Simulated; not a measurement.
# The cost of calculations on As2Te2

As2Te2 has 4 atoms, and is taken here as neutral and with spin multiplicity 5, which need not be its ground state. A run at the CCSD(T)/def2-SVP level (116 basis functions) finished in 60 s, on 4 threads of an Arm Neoverse V1, building on an earlier run. Every run below took under five minutes.

Neighbour distances: As–Te 2.56 to 2.90 Å, As–As 2.49 Å. Single points, run with an electronic-structure code. Settings: unrestricted; no search from other starts. Each run used 4 threads of an Arm Neoverse V1.

| Method | Basis | Energy (hartree) | Correlation energy (hartree) | Wall time | Notes |
| --- | --- | --- | --- | --- | --- |
| PBE-D4 | def2-TZVP (196 functions) | −5007.15216 | – | 4.6 s | core potential; started from an earlier run |
| revPBE-D4 | def2-TZVP (196 functions) | −5007.57448 | – | 5.0 s | core potential; started from an earlier run |
| r²SCAN-D4 | def2-TZVP (196 functions) | −5008.01397 | – | 9.0 s | core potential; started from an earlier run |
| HF | STO-3G (90 functions) | −17512.88065 | – | 2.8 s |  |
| LC-ωPBE | def2-TZVP (196 functions) | −5007.23804 | – | 14 s | core potential; started from an earlier run |
| PBE0-D4 | def2-TZVP (196 functions) | −5007.30285 | – | 9.5 s | core potential; started from an earlier run |
| MP2 | def2-TZVP (196 functions) | −5003.80726 | −1.36542 | 11 s | 26 frozen orbitals; core potential; started from an earlier run |
| CCSD(T) | def2-SVP (116 functions) | −5002.53609 | −0.67680 | 60 s | 26 frozen orbitals; core potential; started from an earlier run |

No ratio to PBE-D4/def2-TZVP is drawn for the higher levels, because of different settings or a start from an earlier run.

The CCSD(T)/def2-SVP run was launched with `dft run in.yaml --threads 4 --pin off --events-out ev --progress --plain --max-ram 4787MiB`.

Each time is the wall time of a single run on a host shared with other jobs, which makes it rough. The program was a development build of December 2026, and later builds may differ in speed. Results belong to these settings; their convergence is not shown here.
